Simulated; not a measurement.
# C3H3BFNO at 3 levels of theory: results, times and hardware

C3H3BFNO (SMILES Bc1ncoc1F) has 10 atoms, and is taken here as neutral and with spin multiplicity 1. A run at the CCSD(T)/def2-SVP level (113 basis functions) needed 20 s, on 2 threads of an AMD EPYC 7R43 (Zen 3). Every run below took under a minute.

Neighbour distances include: C–F 1.30 Å, C–O 1.33 to 1.39 Å, C–N 1.28 to 1.41 Å, C–C 1.38 Å. Single points, run with an electronic-structure code. Each one ran with 2 threads of an AMD EPYC 7R43 (Zen 3).

| Method | Basis | Energy (hartree) | Correlation energy (hartree) | Wall time | Notes |
| --- | --- | --- | --- | --- | --- |
| MP2 | def2-TZVPP (259 functions) | −370.11618 | −1.22877 | 9.6 s | 7 frozen orbitals |
| CCSD(T) | def2-SVP (113 functions) | −369.50035 | −1.04937 | 20 s | 7 frozen orbitals |

No cost ratio is given, since the runs differ in settings.

Another geometry was used too. Neighbour distances include: C–F 1.32 Å, C–O 1.34 to 1.35 Å, C–N 1.28 to 1.39 Å, C–C 1.38 Å. Single point, computed with an electronic-structure code. Settings: def2-SVP (113 functions); no search from other starts. r²SCAN-D4 took 2.2 s on 2 threads of an AMD EPYC 7R43 (Zen 3). Result: energy −370.27282 hartree, HOMO–LUMO gap 4.25 eV.

The CCSD(T)/def2-SVP run was launched with `dft run input.yaml --threads 2 --pin off --max-ram 5220MiB --events-out events.jsonl --progress --plain --runs-dir runs`.

Each time is the wall time of a single run on a shared host, where other jobs can slow it. The program was a development build of December 2026, and later builds may differ in speed. Unless noted, its times include a search for a lower state from other starts. The results hold for the settings shown, and need not be converged.
